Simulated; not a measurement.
# Timings for SiS3: PBE, PBE0 and more

SiS3 has 4 atoms, and is taken here as neutral and with spin multiplicity 3, which need not be its ground state. A run at the PBE0-D4/def2-TZVPD level (181 basis functions) took 38 s, on 4 threads of an Arm Neoverse N1. Every run below took under a minute.

Neighbour distances: Si–S 2.03 Å. Single points, computed with an electronic-structure code. Settings: def2-TZVPD (181 functions); unrestricted; no search from other starts. Each run used 4 threads of an Arm Neoverse N1.

| Method | Energy (hartree) | Wall time | Notes |
| --- | --- | --- | --- |
| PBE-D4 | −1483.49128 | 35 s | started from an earlier run |
| r²SCAN-D4 | −1484.02880 | 59 s | started from an earlier run |
| PBE0-D4 | −1483.59354 | 38 s |  |

No ratio to PBE-D4 is drawn for r²SCAN-D4 or PBE0-D4, because of different settings or a start from an earlier run.

The PBE0-D4 run was launched with `dft run in.yaml --threads 4 --pin off --events-out ev --progress --plain --max-ram 3916MiB`.

Times are wall-clock times, each measured once on a host shared with other jobs, which makes it rough. The times of the program are those of a development build of December 2026. The results hold for the settings shown, and need not be converged.
